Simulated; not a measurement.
# Timings for C6H4BF: HF and r²SCAN

C6H4BF (SMILES C#CC1=CBC=C1F) has 12 atoms, and is taken here as neutral and with spin multiplicity 1. A run at the r²SCAN-D4/def2-SVP level (132 basis functions) took 9.1 s, on 2 threads of an Intel Xeon at 2.5 GHz (Skylake/Cascade Lake).

Neighbour distances include: C–F 1.34 Å, C–C 1.20 to 1.50 Å, B–C 1.57 Å, C–H 1.05 to 1.08 Å. Single points, run with an electronic-structure code. Each one ran with 2 threads of an Intel Xeon at 2.5 GHz (Skylake/Cascade Lake).
- r²SCAN-D4 (def2-SVP, 132 functions; no search from other starts): 9.1 s; energy −355.14156 hartree, HOMO–LUMO gap 1.84 eV
- HF (STO-3G, 44 functions): 1.8 s; energy −349.01358 hartree

No cost ratio is given, since the runs differ in settings.

The r²SCAN-D4/def2-SVP run was launched with `dft run input.yaml --threads 2 --pin off --max-ram 5220MiB --events-out events.jsonl --progress --plain --runs-dir runs`.

Times are wall-clock times, each measured once on a host shared with other jobs, which makes it rough. The times of the program are those of a development build of December 2026. Unless noted, its times include a search for a lower state from other starts. Results belong to these settings; their convergence is not shown here.
